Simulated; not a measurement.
# How long does CCSD(T) take for C4H4F2?

C4H4F2 (SMILES FC1=CC(F)C1) has 10 atoms, and is taken here as neutral and with spin multiplicity 1. A run at the CCSD(T)/def2-TZVPP level (242 basis functions) finished in 2.7 min, on 4 threads of an Arm Neoverse V2. Every run below took under five minutes.

Neighbour distances: C–F 1.32 to 1.38 Å, C–C 1.33 to 1.56 Å, C–H 1.08 to 1.09 Å. Single points, computed with an electronic-structure code. Each one ran with 4 threads of an Arm Neoverse V2.

| Method | Basis | Energy (hartree) | Correlation energy (hartree) | HOMO–LUMO gap (eV) | Dipole (D) | Wall time | Notes |
| --- | --- | --- | --- | --- | --- | --- | --- |
| BLYP-D4 | def2-TZVPP (242 functions) | −354.53291 | – | 5.55 | – | 1.6 s |  |
| revPBE-D4 | def2-TZVPP (242 functions) | −354.51659 | – | 5.62 | – | 1.8 s |  |
| B97M-V | def2-TZVPP (242 functions) | −354.53631 | – | 6.17 | – | 7.0 s |  |
| r²SCAN-D4 | def2-TZVPP (242 functions) | −354.42811 | – | 6.06 | 1.29 | 4.0 s | also forces |
| HF | ANO-RCC-VTZP (236 functions) | −353.00052 | – | – | – | 2.2 s |  |
| HSE06-D4 | def2-TZVPP (242 functions) | −354.21620 | – | 7.07 | – | 2.4 s |  |
| LC-ωPBE | def2-TZVPP (242 functions) | −354.38938 | – | 12.94 | – | 2.0 s |  |
| PBE0-D4 | def2-TZVPP (242 functions) | −354.23334 | – | 7.86 | – | 2.1 s |  |
| PBE-QIDH | def2-TZVPP (242 functions) | −354.17561 | – | – | – | 4.6 s | 6 frozen orbitals |
| MP2 | def2-QZVPP (462 functions) | −353.99418 | −1.22132 | – | – | 18 s | 6 frozen orbitals |
| RPA@PBE | def2-TZVPP (242 functions) | −354.45282 | −1.76189 | – | – | 4.5 s | 6 frozen orbitals |
| CCSD(T) | def2-TZVPP (242 functions) | −353.95962 | −1.20208 | – | – | 2.7 min | 6 frozen orbitals |

On like hardware and at like settings, PBE-QIDH/def2-TZVPP took about 2.8 times as long as BLYP-D4/def2-TZVPP, RPA@PBE/def2-TZVPP about 2.7 times and CCSD(T)/def2-TZVPP about 98 times. No ratio to BLYP-D4/def2-TZVPP is drawn for r²SCAN-D4/def2-TZVPP or MP2/def2-QZVPP, since the runs differ in settings.

The CCSD(T)/def2-TZVPP run was launched with `dft run in.yaml --threads 4 --pin off --events-out ev --progress --plain --max-ram 10444MiB`.

Each time is the wall time of a single run on a shared host, where other jobs can slow it. The times of the program are those of a development build of December 2026. Unless noted, its times include a search for a lower state from other starts. Results belong to these settings; their convergence is not shown here.
